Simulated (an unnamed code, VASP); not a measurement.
# Zn7Ga7As7Se7: PBEsol and HSE06

The system is an interface cell of composition Zn7Ga7As7Se7. A run at the HSE06 level (28 atoms, 4×3×1 k mesh) needed 28 s in the unnamed code, on one NVIDIA GB200 GPU and 8 threads of an Arm Neoverse V2.

Cell: 28 atoms, edges of 4.002, 5.660 and 27.917 Å, angles of 90°. Single point with forces, populations and analysis of states, run with the unnamed code. Settings: plane waves to 420 eV with PAW; a 4×3×1 k mesh; no spin polarisation. HSE06 took 28 s on one NVIDIA GB200 GPU and 8 threads of an Arm Neoverse V2. Result: gap 1.50 eV, largest force 0.159 eV/Å.

The cell is the same as above. Single point with forces, stress and fields on a grid, run with VASP 6.6.1. Settings: plane waves to 400 eV with PAW (As, Ga_d, Se, Zn); a 6×4×1 k mesh; no spin polarisation. Result: gap 0.50 eV, largest force 0.008 eV/Å.

The HSE06 run was launched with `dft run in.yaml --threads 8 --pin off --max-ram 118750MiB --runs-dir r --events-out ev --progress --plain --backend cuda --devices 0, --max-vram 170GiB`.

Each time is the wall time of a single run on a host shared with other jobs, which makes it rough. Other jobs may have used the GPU too. The unnamed code was a development build of December 2026, and later builds may differ in speed. Gaps lie between the cell's highest filled and lowest empty level on the k mesh. Results belong to these settings; their convergence is not shown here.
